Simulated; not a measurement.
OsF6: results and run times by method

OsF6 (SMILES [F][Os]([F])([F])([F])([F])[F]) has 7 atoms, and is taken here as neutral and with spin multiplicity 1. A run at the CCSD(T)/def2-TZVPP level (242 basis functions) took 42 s, on one NVIDIA H100 GPU and 2 threads of an AMD EPYC 7R13 (Zen 3).

Neighbour distances: Os–F 1.83 Å. Single points, computed with an electronic-structure code. Settings: core potential.

Method        Basis                       Energy (hartree)  Correlation energy (hartree)  HOMO–LUMO gap (eV)  Wall time  Hardware                                            Notes
BLYP-D4       def2-TZVPP (242 functions)  −690.04907        –                             –                   11 s       2 threads, AMD EPYC 7R13 (Zen 3)
revPBE-D4     def2-TZVPP (242 functions)  −689.96651        –                             –                   10 s       2 threads, AMD EPYC 7R13 (Zen 3)
B97M-V        def2-TZVPP (242 functions)  −689.83360        –                             0.02                26 s       2 threads, AMD EPYC 7R13 (Zen 3)
r²SCAN-D4     def2-TZVPP (242 functions)  −689.87891        –                             –                   21 s       2 threads, AMD EPYC 7R13 (Zen 3)                    also forces
CAM-B3LYP-D4  def2-TZVPP (242 functions)  −689.85160        –                             4.77                22 s       2 threads, AMD EPYC 7R13 (Zen 3)
HSE06-D4      def2-TZVPP (242 functions)  −689.43001        –                             1.23                24 s       2 threads, AMD EPYC 7R13 (Zen 3)
PBE0-D4       def2-TZVPP (242 functions)  −689.45362        –                             2.03                20 s       2 threads, AMD EPYC 7R13 (Zen 3)
B2PLYP        def2-TZVPP (242 functions)  −689.59495        –                             –                   38 s       2 threads, AMD EPYC 7R13 (Zen 3)                    6 frozen orbitals
MP2           def2-QZVPP (430 functions)  −689.04380        −2.36840                      –                   26 s       1 × NVIDIA H100 + 2 threads, AMD EPYC 7R13 (Zen 3)  6 frozen orbitals
CCSD(T)       def2-TZVPP (242 functions)  −688.82571        −2.18074                      –                   42 s       1 × NVIDIA H100 + 2 threads, AMD EPYC 7R13 (Zen 3)  6 frozen orbitals

At the same numerical settings on the same kind of machine, B97M-V/def2-TZVPP took about 2.4 times as long as BLYP-D4/def2-TZVPP, PBE0-D4/def2-TZVPP about 1.8 times and B2PLYP/def2-TZVPP about 3.4 times. No ratio to BLYP-D4/def2-TZVPP is drawn for r²SCAN-D4/def2-TZVPP, MP2/def2-QZVPP or CCSD(T)/def2-TZVPP, since the runs differ in hardware or settings.

The CCSD(T)/def2-TZVPP run was launched with:
    dft run in.yaml --threads 2 --pin off --events-out ev --progress --plain --max-ram 32768MiB --backend cuda --devices 0, --max-vram 18GiB

Each time is the wall time of a single run on a shared host, where other jobs can slow it. Other jobs may have used the GPU too. The program was a development build of December 2026, and later builds may differ in speed. Unless noted, its times include a search for a lower state from other starts. The results hold for the settings shown, and need not be converged.
